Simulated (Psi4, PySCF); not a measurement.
# How long does B2PLYP take for CH3PSi?

CH3PSi (SMILES [SiH3]C#P) has 6 atoms, and is taken here as neutral and with spin multiplicity 1. A run at the B2PLYP/pcseg-1 level (65 basis functions) needed 5.1 s in Psi4, on 1 thread of an AMD EPYC 9B45 (Zen 5).

Neighbour distances: C–P 1.56 Å, Si–C 1.85 Å, Si–H 1.47 Å. Single points, computed with Psi4 1.11.

| Method | Basis | Energy (hartree) | HOMO–LUMO gap (eV) | Dipole (D) | Wall time | Hardware | Notes |
| --- | --- | --- | --- | --- | --- | --- | --- |
| BLYP | 6-31G* (56 functions) | −670.63782 | 4.33 | 0.80 | 8.4 s | 1 thread, Intel Xeon 6975P-C (Granite Rapids) | also forces |
| BP86 | 6-31G (41 functions) | −670.66189 | 4.66 | 1.24 | 6.3 s | 1 thread, Intel Xeon 6975P-C (Granite Rapids) |  |
| B2PLYP | pcseg-1 (65 functions) | −670.35762 | – | – | 5.1 s | 1 thread, AMD EPYC 9B45 (Zen 5) | 11 frozen orbitals; density fitting for correlation |

No ratio to BLYP/6-31G* is drawn for B2PLYP/pcseg-1, since the runs differ in hardware and settings.

Neighbour distances: C–P 1.56 Å, Si–C 1.85 Å, Si–H 1.47 Å. NMR calculation with field gradients, run with PySCF 2.14.0 (with in-house routines). Settings: pcSseg-1 (80 functions); density fitting; PBE0. Result: mean C shielding −16.6 ppm, mean H shielding 27.42 ppm, HOMO–LUMO gap 6.24 eV.

The B2PLYP/pcseg-1 run was launched with `psi4 --qcschema job.json -n 1 --memory 1600MB`.

Each time is the wall time of a single run on a host shared with other jobs, which makes it rough. The results hold for the settings shown, and need not be converged.
